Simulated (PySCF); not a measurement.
# The cost of calculations on C7H6ClOP

C7H6ClOP (SMILES Cc1cpc(Cl)cc1C=O) has 16 atoms, and is taken here as neutral and with spin multiplicity 1. An NMR calculation at the PBE0/pcSseg-1 level (214 basis functions) finished in 30 s in PySCF, on 1 thread of an Arm Neoverse V2.

Neighbour distances include: C–Cl 1.74 Å, C–P 1.73 to 1.75 Å, C–O 1.21 Å, C–C 1.38 to 1.51 Å. NMR calculations, run with PySCF 2.14.0 (with in-house routines). Settings: pcSseg-1 (214 functions); density fitting. Each one ran with 1 thread of an Arm Neoverse V2.
- KT3: 46 s; mean C shielding 52.8 ppm, mean H shielding 25.54 ppm, HOMO–LUMO gap 2.85 eV
- PBE0 (continuum solvent, dimethylsulfoxide): 30 s; mean C shielding 42.0 ppm, mean H shielding 25.08 ppm, HOMO–LUMO gap 4.58 eV

No cost ratio is given, since the runs differ in settings.

Each time is the wall time of a single run on a shared host, where other jobs can slow it. The results hold for the settings shown, and need not be converged.
